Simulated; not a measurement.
# Timings for Li2GeN2: PBE and r²SCAN

The system is a crystal of composition Li2GeN2. A run at the r²SCAN level (20 atoms, 5×4×5 k mesh) finished in 70 s, on 1 thread of an Intel Xeon 6975P-C (Granite Rapids). Every run below took under five minutes.

Cell: 20 atoms, space group P2_1/c, edges of 5.605, 6.684 and 5.549 Å, angles of 90°, 92.3° and 90°, 10.39 Å³ per atom. Single points with forces and stress, computed with an electronic-structure code. Settings: no spin polarisation.
- PBE (plane waves to 420 eV with PAW; 4×4×4 mesh): 29 s on 1 thread of an Arm Neoverse V2; gap 2.69 eV, pressure −0.3 GPa, largest force 0.079 eV/Å
- r²SCAN (plane waves to 500 eV with PAW; 5×4×5 mesh; also populations and field gradients): 70 s on 1 thread of an Intel Xeon 6975P-C (Granite Rapids); gap 3.15 eV, pressure −4.4 GPa, largest force 0.377 eV/Å

No ratio is drawn from the two times, since the runs differ in hardware and settings.

The r²SCAN run was launched with `dft run input.yaml --threads 1 --pin off --max-ram 2560MiB --backend cpu --events-out ev --progress --plain --runs-dir out`.

Times are wall-clock times, each measured once on a shared host, where other jobs can slow it. The times of the program are those of a development build of December 2026. Gaps are read on the k mesh, which can miss the band edges. Results belong to these settings; their convergence is not shown here.
